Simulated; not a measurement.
# The cost of calculations on TaSi3

TaSi3 has 4 atoms, and is taken here with a charge of −1 and with spin multiplicity 1. A run at the CCSD(T)/def2-TZVPPD level (203 basis functions) took 2.7 min, on 4 threads of an Arm Neoverse V2, building on an earlier run. Every run below took under five minutes.

Neighbour distances: Ta–Si 2.28 Å, Si–Si 2.13 to 2.25 Å. Single points, computed with an electronic-structure code. Settings: no search from other starts; core potential; started from an earlier run. Each run used 4 threads of an Arm Neoverse V2.

| Method | Basis | Energy (hartree) | Correlation energy (hartree) | HOMO–LUMO gap (eV) | Wall time | Notes |
| --- | --- | --- | --- | --- | --- | --- |
| PBE-D4 | def2-TZVPD (172 functions) | −924.95565 | – | 0.12 | 4.8 s | also forces |
| revPBE-D4 | def2-TZVPD (172 functions) | −925.25458 | – | 0.14 | 4.6 s |  |
| r²SCAN-D4 | def2-TZVPD (172 functions) | −925.27268 | – | 0.44 | 80 s |  |
| CAM-B3LYP-D4 | def2-TZVPD (172 functions) | −925.26502 | – | 3.90 | 8.5 s |  |
| PBE0-D4 | def2-TZVPD (172 functions) | −924.95800 | – | 1.95 | 4.6 s |  |
| CCSD(T) | def2-TZVPPD (203 functions) | −923.76595 | −0.81388 | – | 2.7 min | 15 frozen orbitals |

No ratio to PBE-D4/def2-TZVPD is drawn for the higher levels, since the runs differ in settings. The T1 diagnostic reaches 0.048, so coupled cluster is less dependable here than usual.

The CCSD(T)/def2-TZVPPD run was launched with `dft run in.yaml --threads 4 --pin off --events-out ev --progress --plain --max-ram 3916MiB`.

Times are wall-clock times, each measured once on a shared host, where other jobs can slow it. The times of the program are those of a development build of December 2026. The results hold for the settings shown, and need not be converged.
